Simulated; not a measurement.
How long does PBE0 take for C6H14N2Sn?

C6H14N2Sn has 23 atoms, and is taken here as neutral and with spin multiplicity 3, which need not be its ground state. A run at the PBE0-D4/def2-TZVP level (382 basis functions) finished in 54 s, on 4 threads of an Arm Neoverse V2.

Neighbour distances include: Sn–N 2.06 Å, Sn–C 2.14 Å, C–N 1.45 Å, C–C 1.34 Å. Single points, run with an electronic-structure code. Settings: def2-TZVP (382 functions); unrestricted; no search from other starts; core potential. Each run used 4 threads of an Arm Neoverse V2.

Method     Energy (hartree)  Wall time  Notes
PBE-D4     −560.35046        16 s       started from an earlier run
r²SCAN-D4  −560.66399        37 s       started from an earlier run
PBE0-D4    −560.37423        54 s

No ratio to PBE-D4 is drawn for r²SCAN-D4 or PBE0-D4, because of different settings or a start from an earlier run.

The PBE0-D4 run was launched with:
    dft run in.yaml --threads 4 --pin off --events-out ev --progress --plain --max-ram 6963MiB

Times are wall-clock times, each measured once on a host shared with other jobs, which makes it rough. The program was a development build of December 2026, and later builds may differ in speed. The results hold for the settings shown, and need not be converged.
